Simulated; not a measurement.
# Timings for SnH3SeS: HF and r²SCAN

SnH3SeS (SMILES S[SeH]=[SnH+]) has 6 atoms, and is taken here with a charge of +1 and with spin multiplicity 1. A run at the r²SCAN-D4/def2-SVP level (91 basis functions) took 1.9 s, on 2 threads of an Arm Neoverse V1.

Neighbour distances include: Sn–Se 2.78 Å, Se–S 2.20 Å, Sn–H 1.82 Å, Se–H 1.47 Å. Single points, run with an electronic-structure code. Each run used 2 threads of an Arm Neoverse V1.
- r²SCAN-D4 (def2-SVP, 91 functions; no search from other starts; core potential): 1.9 s; energy −3015.20439 hartree
- HF (STO-3G, 57 functions): 0.54 s; energy −8731.59265 hartree

No cost ratio is given, since the runs differ in settings.

The r²SCAN-D4/def2-SVP run was launched with `dft run input.yaml --threads 2 --pin off --max-ram 4350MiB --events-out events.jsonl --progress --plain --runs-dir runs`.

Times are wall-clock times, each measured once on a shared host, where other jobs can slow it. The program was a development build of December 2026, and later builds may differ in speed. Unless noted, its times include a search for a lower state from other starts. Results belong to these settings; their convergence is not shown here.
